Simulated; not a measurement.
# Timings for C3H9KN: HF and r²SCAN

C3H9KN has 14 atoms, and is taken here with a charge of +1 and with spin multiplicity 1. A run at the r²SCAN-D4/def2-SVP level (125 basis functions) needed 1.3 s, on 2 threads of an AMD EPYC 9R45 (Zen 5).

Neighbour distances include: K–N 2.72 Å, K–C 3.40 to 3.48 Å, C–N 1.47 Å, C–C 1.52 to 1.53 Å. Single points, run with an electronic-structure code. Hardware for each run: 2 threads of an AMD EPYC 9R45 (Zen 5).

| Method | Basis | Energy (hartree) | Wall time | Notes |
| --- | --- | --- | --- | --- |
| r²SCAN-D4 | def2-SVP (125 functions) | −773.92477 | 1.3 s | no search from other starts |
| HF | STO-3G (42 functions) | −764.26356 | 0.18 s |  |

No cost ratio is given, since the runs differ in settings.

The r²SCAN-D4/def2-SVP run was launched with `dft run input.yaml --threads 2 --pin off --max-ram 4350MiB --events-out events.jsonl --progress --plain --runs-dir runs`.

Each time is the wall time of a single run on a host shared with other jobs, which makes it rough. The program was a development build of December 2026, and later builds may differ in speed. Unless noted, its times include a search for a lower state from other starts. Results belong to these settings; their convergence is not shown here.
